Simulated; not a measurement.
# What PBE and CCSD(T) cost for C2H9ClSi

C2H9ClSi has 13 atoms, and is taken here as neutral and with spin multiplicity 1. A run at the CCSD(T)/def2-TZVPP level (272 basis functions) took 82 s, on 8 threads of an Arm Neoverse V2.

Neighbour distances: Si–C 1.87 Å, Cl–H 1.29 Å, Si–H 1.49 to 1.50 Å, C–H 1.09 Å. No bond of normal length joins C2H8Si and HCl, which come within 1.85 Å. The geometry need not be a minimum. Single points, run with an electronic-structure code. Each one ran with 8 threads of an Arm Neoverse V2.

| Method | Basis | Energy (hartree) | Correlation energy (hartree) | HOMO–LUMO gap (eV) | Wall time | Notes |
| --- | --- | --- | --- | --- | --- | --- |
| BLYP-D4 | def2-TZVPP (272 functions) | −831.34468 | – | – | 1.2 s |  |
| PBE-D4 | def2-TZVPP (272 functions) | −830.93560 | – | – | 1.2 s |  |
| B97M-V | def2-TZVPP (272 functions) | −831.20582 | – | – | 5.0 s |  |
| r²SCAN-D4 | def2-TZVPP (272 functions) | −831.28514 | – | – | 2.5 s |  |
| HF | STO-3G (37 functions) | −820.23467 | – | – | 0.10 s |  |
| B3LYP-D4 | def2-TZVPP (272 functions) | −831.45857 | – | – | 1.6 s |  |
| PBE0-D4 | def2-TZVPP (272 functions) | −831.02274 | – | 9.41 | 1.9 s |  |
| ωB97M-V | def2-TZVPP (272 functions) | −831.28296 | – | – | 4.7 s |  |
| PBE-QIDH | def2-TZVPP (272 functions) | −830.83975 | – | – | 3.0 s | 12 frozen orbitals |
| MP2 | def2-QZVPP (524 functions) | −830.26297 | −0.75526 | – | 14 s | 12 frozen orbitals |
| RPA@PBE | def2-TZVPP (272 functions) | −830.67651 | −1.24087 | – | 3.1 s | 12 frozen orbitals |
| CCSD(T) | def2-TZVPP (272 functions) | −830.28026 | −0.79860 | – | 82 s | 12 frozen orbitals |

On like hardware and at like settings, PBE-QIDH/def2-TZVPP took about 2.4 times as long as PBE-D4/def2-TZVPP, RPA@PBE/def2-TZVPP about 2.4 times and CCSD(T)/def2-TZVPP about 66 times. No ratio to PBE-D4/def2-TZVPP is drawn for MP2/def2-QZVPP, since the runs differ in settings.

The CCSD(T)/def2-TZVPP run was launched with `dft run in.yaml --threads 8 --pin off --events-out ev --progress --plain --max-ram 19148MiB`.

Each time is the wall time of a single run on a host shared with other jobs, which makes it rough. The times of the program are those of a development build of December 2026. Unless noted, its times include a search for a lower state from other starts. Results belong to these settings; their convergence is not shown here.
